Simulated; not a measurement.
# Timings for CH5AlOS: HF and r²SCAN

CH5AlOS (SMILES CS[O][AlH2]) has 9 atoms, and is taken here as neutral and with spin multiplicity 1. A run at the r²SCAN-D4/def2-SVP level (89 basis functions) needed 10 s, on 1 thread of an Intel Xeon at 2.5 GHz (Skylake/Cascade Lake).

Neighbour distances include: S–O 1.67 Å, C–S 1.81 Å, Al–O 1.65 Å, Al–H 1.53 Å. Single points, computed with an electronic-structure code. Each run used 1 thread of an Intel Xeon at 2.5 GHz (Skylake/Cascade Lake).
- r²SCAN-D4 (def2-SVP, 89 functions; no search from other starts): 10 s; energy −756.54540 hartree
- HF (STO-3G, 33 functions): 2.1 s; energy −746.33642 hartree

No ratio is drawn from the two times, since the runs differ in settings. A busy host probably lengthened the runs of r²SCAN-D4/def2-SVP and HF/STO-3G.

The r²SCAN-D4/def2-SVP run was launched with `dft run input.yaml --threads 1 --pin off --max-ram 2610MiB --events-out events.jsonl --progress --plain --runs-dir runs`.

Each time is the wall time of a single run on a host shared with other jobs, which makes it rough. The program was a development build of December 2026, and later builds may differ in speed. Unless noted, its times include a search for a lower state from other starts. The results hold for the settings shown, and need not be converged.
